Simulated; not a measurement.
# Timings for C6H17NSi: LDA, RPA@PBE and more

C6H17NSi has 25 atoms, and is taken here as neutral and with spin multiplicity 1. A run at the RPA@PBE/def2-TZVP level (356 basis functions) took 20 s, on 4 threads of an Arm Neoverse V2, building on an earlier run.

Neighbour distances include: Si–N 1.75 Å, Si–C 1.89 Å, C–N 1.46 Å, C–C 1.53 to 1.54 Å. Single points, computed with an electronic-structure code. Settings: def2-TZVP (356 functions); no search from other starts; started from an earlier run. Hardware for each run: 4 threads of an Arm Neoverse V2.

| Method | Energy (hartree) | Correlation energy (hartree) | HOMO–LUMO gap (eV) | Wall time | Notes |
| --- | --- | --- | --- | --- | --- |
| LDA | −579.40417 | – | 4.96 | 3.5 s |  |
| revPBE-D4 | −583.20493 | – | 5.05 | 6.0 s |  |
| r²SCAN-D4 | −583.09754 | – | 5.92 | 12 s |  |
| HF | −580.66409 | – | 12.94 | 7.0 s |  |
| PBE0-D4 | −582.83439 | – | 7.13 | 13 s |  |
| MP2 | −582.02450 | −1.36041 | – | 12 s | 12 frozen orbitals |
| RPA@PBE | −582.87303 | −2.28945 | – | 20 s | 12 frozen orbitals |

No ratio to LDA is drawn for the higher levels, because of a start from an earlier run.

The RPA@PBE run was launched with `dft run in.yaml --threads 4 --pin off --events-out ev --progress --plain --max-ram 4787MiB`.

Each time is the wall time of a single run on a shared host, where other jobs can slow it. The times of the program are those of a development build of December 2026. Results belong to these settings; their convergence is not shown here.
